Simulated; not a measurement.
# What LDA and CCSD(T) cost for GeSi2H7F

GeSi2H7F (SMILES F[SiH]([SiH3])[GeH3]) has 11 atoms, and is taken here as neutral and with spin multiplicity 1. A run at the CCSD(T)/def2-TZVPP level (261 basis functions) took 4.5 min, on 4 threads of an Arm Neoverse V1.

Neighbour distances include: Ge–Si 2.38 Å, Si–Si 2.34 Å, Si–F 1.61 Å, Ge–H 1.54 Å. Single points, run with an electronic-structure code. Each one ran with 4 threads of an Arm Neoverse V1.

| Method | Basis | Energy (hartree) | Correlation energy (hartree) | HOMO–LUMO gap (eV) | Dipole (D) | Wall time | Notes |
| --- | --- | --- | --- | --- | --- | --- | --- |
| LDA | def2-TZVPP (261 functions) | −2753.97629 | – | 4.94 | – | 1.7 s |  |
| revPBE-D4 | def2-TZVPP (261 functions) | −2759.85813 | – | 5.09 | – | 2.8 s |  |
| B97M-V | def2-TZVPP (261 functions) | −2759.58667 | – | 5.49 | – | 14 s |  |
| r²SCAN-D4 | def2-TZVPP (261 functions) | −2760.05136 | – | 5.54 | 1.06 | 6.5 s | also forces |
| CAM-B3LYP-D4 | def2-TZVPP (261 functions) | −2760.27000 | – | 9.29 | – | 6.0 s |  |
| HSE06-D4 | def2-TZVPP (261 functions) | −2759.53695 | – | 6.20 | – | 5.5 s |  |
| PBE0-D4 | def2-TZVPP (261 functions) | −2759.55507 | – | 6.97 | – | 4.6 s |  |
| B2PLYP | def2-TZVPP (261 functions) | −2759.48301 | – | – | – | 7.5 s | 20 frozen orbitals |
| MP2 | ANO-RCC-VTZP (239 functions) | −2780.93754 | −1.02497 | – | – | 26 s | 20 frozen orbitals; also forces |
| RPA@PBE | def2-TZVPP (261 functions) | −2758.09773 | −1.30777 | – | – | 7.5 s | 20 frozen orbitals |
| CCSD(T) | def2-TZVPP (261 functions) | −2757.70913 | −0.84184 | – | – | 4.5 min | 20 frozen orbitals |

At the same numerical settings on the same kind of machine, B2PLYP/def2-TZVPP took about 4.5 times as long as LDA/def2-TZVPP, RPA@PBE/def2-TZVPP about 4.5 times and CCSD(T)/def2-TZVPP about 160 times. No ratio to LDA/def2-TZVPP is drawn for r²SCAN-D4/def2-TZVPP or MP2/ANO-RCC-VTZP, since the runs differ in settings.

The CCSD(T)/def2-TZVPP run was launched with `dft run in.yaml --threads 4 --pin off --events-out ev --progress --plain --max-ram 10444MiB`.

Times are wall-clock times, each measured once on a shared host, where other jobs can slow it. The program was a development build of December 2026, and later builds may differ in speed. Unless noted, its times include a search for a lower state from other starts. Results belong to these settings; their convergence is not shown here.
